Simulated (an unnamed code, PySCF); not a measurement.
# CH11NSi3 at 3 levels of theory: results, times and hardware

CH11NSi3 (SMILES [SiH3]CN([SiH3])[SiH3]) has 16 atoms, and is taken here as neutral and with spin multiplicity 1.

Neighbour distances include: Si–N 1.73 Å, Si–C 1.91 Å, C–N 1.46 Å, Si–H 1.46 to 1.47 Å. Single points, computed with the unnamed code. Each one ran with 2 threads of an AMD EPYC (Zen 3).
- r²SCAN-D4 (def2-SVP, 137 functions; no search from other starts): 9.3 s; energy −967.46985 hartree
- HF (STO-3G, 48 functions): 1.4 s; energy −954.39670 hartree

No ratio is drawn from the two times, since the runs differ in settings.

Neighbour distances include: Si–N 1.73 Å, Si–C 1.91 Å, C–N 1.46 Å, Si–H 1.46 to 1.47 Å. NMR calculation with field gradients, computed with PySCF 2.14.0 (with in-house routines). Settings: pcSseg-1 (161 functions); density fitting; PBE0. Result: mean C shielding 150.2 ppm, mean H shielding 27.50 ppm, HOMO–LUMO gap 6.70 eV.

The r²SCAN-D4/def2-SVP run was launched with `dft run input.yaml --threads 2 --pin off --max-ram 4350MiB --events-out events.jsonl --progress --plain --runs-dir runs`.

Times are wall-clock times, each measured once on a shared host, where other jobs can slow it. The unnamed code was a development build of December 2026, and later builds may differ in speed. Unless noted, its times include a search for a lower state from other starts. Results belong to these settings; their convergence is not shown here.
